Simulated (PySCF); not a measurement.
# C8H6S2: results and run times by method

C8H6S2 (SMILES Sc1cc2ccccc2s1) has 16 atoms, and is taken here as neutral and with spin multiplicity 1. A run at the B3LYP/def2-SVP level (178 basis functions) finished in 13 s in PySCF, on 1 thread of an Arm Neoverse V1. Every run below took under a minute.

Neighbour distances: C–S 1.74 to 1.75 Å, C–C 1.35 to 1.43 Å, S–H 1.33 Å, C–H 1.07 to 1.08 Å. NMR calculation, computed with PySCF 2.14.0 (with in-house routines). Settings: 6-31G* (160 functions); density fitting. WP04 took 24 s on 1 thread of an Arm Neoverse V1. Result: mean C shielding 64.8 ppm, mean H shielding 26.40 ppm, HOMO–LUMO gap 4.47 eV.

The geometry is the same as above. Single point, run with PySCF 2.14.0 (with in-house routines). Settings: def2-SVP (178 functions); density fitting. B3LYP took 13 s on 1 thread of an Arm Neoverse V1. Result: energy −1104.40320 hartree, HOMO–LUMO gap 4.96 eV, dipole 0.42 D.

Each time is the wall time of a single run on a host shared with other jobs, which makes it rough. Results belong to these settings; their convergence is not shown here.
